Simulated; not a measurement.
How long does CCSD(T) take for BSi6?

BSi6 has 7 atoms, and is taken here as neutral and with spin multiplicity 2. A run at the CCSD(T)/def2-SVP level (122 basis functions) took 20 s, on 4 threads of an Arm Neoverse V1, building on an earlier run. Every run below took under a minute.

Neighbour distances: Si–Si 2.34 to 2.45 Å, B–Si 1.91 to 2.23 Å. Single points, computed with an electronic-structure code. Settings: unrestricted; no search from other starts; started from an earlier run. Each run used 4 threads of an Arm Neoverse V1.

Method     Basis                      Energy (hartree)  Correlation energy (hartree)  Dipole (D)  Wall time  Notes
PBE-D4     def2-TZVP (253 functions)  −1760.90694       –                             0.73        8.5 s      also forces
B97M-V     def2-TZVP (253 functions)  −1761.36418       –                             –           28 s
r²SCAN-D4  def2-TZVP (253 functions)  −1761.61004       –                             –           21 s
HF         def2-TZVP (253 functions)  −1758.14178       –                             –           30 s
BHLYP-D4   def2-TZVP (253 functions)  −1761.73617       –                             –           23 s
PBE0-D4    def2-TZVP (253 functions)  −1761.03713       –                             –           18 s
MP2        def2-TZVP (253 functions)  −1758.92043       −0.77862                      –           15 s       31 frozen orbitals
RPA@PBE    def2-TZVP (253 functions)  −1759.32987       −1.27257                      –           12 s       31 frozen orbitals
CCSD(T)    def2-SVP (122 functions)   −1758.23991       −0.72620                      –           20 s       31 frozen orbitals

No ratio to PBE-D4/def2-TZVP is drawn for the higher levels, since the runs differ in settings.

The CCSD(T)/def2-SVP run was launched with:
    dft run in.yaml --threads 4 --pin off --events-out ev --progress --plain --max-ram 4787MiB

Each time is the wall time of a single run on a host shared with other jobs, which makes it rough. The times of the program are those of a development build of December 2026. Results belong to these settings; their convergence is not shown here.
